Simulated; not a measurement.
# C3H9FSn at 11 levels of theory: results, times and hardware

C3H9FSn (SMILES [CH3][Sn]([CH3])([CH3])[F]) has 14 atoms, and is taken here as neutral and with spin multiplicity 1. A run at the CCSD(T)/def2-TZVPP level (300 basis functions) took 17 min, on 4 threads of an Arm Neoverse V2.

Neighbour distances: Sn–F 1.94 Å, Sn–C 2.13 Å, C–H 1.09 Å. Single points, computed with an electronic-structure code. Settings: core potential. Each run used 4 threads of an Arm Neoverse V2.

| Method | Basis | Energy (hartree) | Correlation energy (hartree) | HOMO–LUMO gap (eV) | Dipole (D) | Wall time | Notes |
| --- | --- | --- | --- | --- | --- | --- | --- |
| LDA | def2-TZVPP (300 functions) | −431.88035 | – | 6.20 | – | 1.4 s |  |
| BLYP-D4 | def2-TZVPP (300 functions) | −433.89685 | – | 6.07 | – | 2.3 s |  |
| B97M-V | def2-TZVPP (300 functions) | −433.98508 | – | 6.68 | – | 10 s |  |
| r²SCAN-D4 | def2-TZVPP (300 functions) | −433.98258 | – | 6.97 | 3.16 | 5.5 s | also forces |
| HSE06-D4 | def2-TZVPP (300 functions) | −433.76855 | – | 7.58 | – | 4.0 s |  |
| PBE0-D4 | def2-TZVPP (300 functions) | −433.78286 | – | 8.34 | – | 3.6 s |  |
| ωB97 | def2-TZVPP (300 functions) | −434.02142 | – | – | – | 6.5 s |  |
| B2PLYP | def2-TZVPP (300 functions) | −433.63696 | – | – | – | 7.0 s | 8 frozen orbitals |
| MP2 | def2-QZVPP (580 functions) | −433.17534 | −1.39690 | – | – | 29 s | 8 frozen orbitals |
| RPA@PBE | def2-TZVPP (300 functions) | −433.47035 | −1.76795 | – | – | 7.0 s | 8 frozen orbitals |
| CCSD(T) | def2-TZVPP (300 functions) | −432.96362 | −1.19830 | – | – | 17 min | 8 frozen orbitals |

On like hardware and at like settings, B2PLYP/def2-TZVPP took about 4.8 times as long as LDA/def2-TZVPP, RPA@PBE/def2-TZVPP about 4.8 times and CCSD(T)/def2-TZVPP about 700 times. No ratio to LDA/def2-TZVPP is drawn for r²SCAN-D4/def2-TZVPP or MP2/def2-QZVPP, since the runs differ in settings.

The CCSD(T)/def2-TZVPP run was launched with `dft run in.yaml --threads 4 --pin off --events-out ev --progress --plain --max-ram 11315MiB`.

Times are wall-clock times, each measured once on a shared host, where other jobs can slow it. The times of the program are those of a development build of December 2026. Unless noted, its times include a search for a lower state from other starts. The results hold for the settings shown, and need not be converged.
